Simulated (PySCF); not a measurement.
# The cost of calculations on C13H8O

C13H8O (SMILES O=C1c2ccccc2-c2ccccc21) has 22 atoms, and is taken here as neutral and with spin multiplicity 1. An NMR calculation at the PBE0/pcSseg-1 level (278 basis functions) finished in 54 s in PySCF, on 2 threads of an Intel Xeon Platinum 8488C (Sapphire Rapids). Every run below took under five minutes.

Neighbour distances: C–O 1.21 Å, C–C 1.39 to 1.50 Å, C–H 1.09 Å. NMR calculations, run with PySCF 2.14.0 (with in-house routines). Settings: pcSseg-1 (278 functions); density fitting. Hardware for each run: 2 threads of an Intel Xeon Platinum 8488C (Sapphire Rapids).

| Method | Mean C shielding (ppm) | Mean H shielding (ppm) | HOMO–LUMO gap (eV) | Wall time | Notes |
| --- | --- | --- | --- | --- | --- |
| PBE | 41.5 | 23.79 | 2.58 | 59 s |  |
| PBE0 | 43.6 | 23.66 | 4.34 | 54 s | also field gradients and a triplet excitation |

No cost ratio is given, since the runs differ in settings.

Each time is the wall time of a single run on a shared host, where other jobs can slow it. The results hold for the settings shown, and need not be converged.
